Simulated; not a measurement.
# Mg63MoSi32: results and run times by method

The system is a supercell of composition Mg63MoSi32 with a charge of +1 per cell. A run at the HSE06 level (96 atoms, 1×1×1 shifted k mesh) finished in 2.7 min, on one NVIDIA GB200 GPU and 8 threads of an Arm Neoverse V2. Every run below took under five minutes.

Cell: 96 atoms, edges of 12.649 Å, angles of 90°, 21.08 Å³ per atom. Single point with forces, populations and analysis of states, computed with an electronic-structure code. Settings: plane waves to 420 eV with PAW; a 1×1×1 shifted k mesh; spin-polarised; symmetry off. HSE06 took 2.7 min on one NVIDIA GB200 GPU and 8 threads of an Arm Neoverse V2. Result: largest force 0.232 eV/Å.

At one k point in this cell, the results of HSE06 may be off.

Starting cell: 96 atoms, edges of 12.649 Å, angles of 90°, 21.08 Å³ per atom. Its atoms' positions may differ from those above. Relaxation of the atoms, run with an electronic-structure code. Further output: populations. Settings: plane waves to 420 eV with PAW; a 1×1×1 shifted k mesh; spin-polarised; symmetry off. PBEsol took 7.7 s on one NVIDIA GB200 GPU and 8 threads of an Arm Neoverse V2. Result: gap 0.18 eV, net moment 3.00 μB.

The HSE06 run was launched with `dft run in.yaml --threads 8 --pin off --max-ram 118750MiB --runs-dir r --events-out ev --progress --plain --backend cuda --devices 0, --max-vram 170GiB`.

Each time is the wall time of a single run on a shared host, where other jobs can slow it. Other jobs may have used the GPU too. The times of the program are those of a development build of December 2026. With spin, its times can include a search for a lower state. Gaps lie between the cell's highest filled and lowest empty level on the k mesh. Results belong to these settings; their convergence is not shown here.
